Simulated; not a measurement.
Timings for C2H7GeNa: HF and r²SCAN

C2H7GeNa has 11 atoms, and is taken here as neutral and with spin multiplicity 1. A run at the r²SCAN-D4/def2-SVP level (110 basis functions) took 3.0 s, on 2 threads of an Arm Neoverse V1. Every run below took under ten seconds.

Neighbour distances include: Na–Ge 2.81 Å, Ge–C 2.01 to 2.02 Å, Na–C 2.76 Å, Na–H 1.57 Å. Single points, run with an electronic-structure code. Each run used 2 threads of an Arm Neoverse V1.

Method     Basis                     Energy (hartree)  Wall time  Notes
r²SCAN-D4  def2-SVP (110 functions)  −2319.14928       3.0 s      no search from other starts
HF         STO-3G (44 functions)     −2290.32629       0.22 s

No cost ratio is given, since the runs differ in settings.

The r²SCAN-D4/def2-SVP run was launched with:
    dft run input.yaml --threads 2 --pin off --max-ram 4350MiB --events-out events.jsonl --progress --plain --runs-dir runs

Times are wall-clock times, each measured once on a host shared with other jobs, which makes it rough. The times of the program are those of a development build of December 2026. Unless noted, its times include a search for a lower state from other starts. The results hold for the settings shown, and need not be converged.
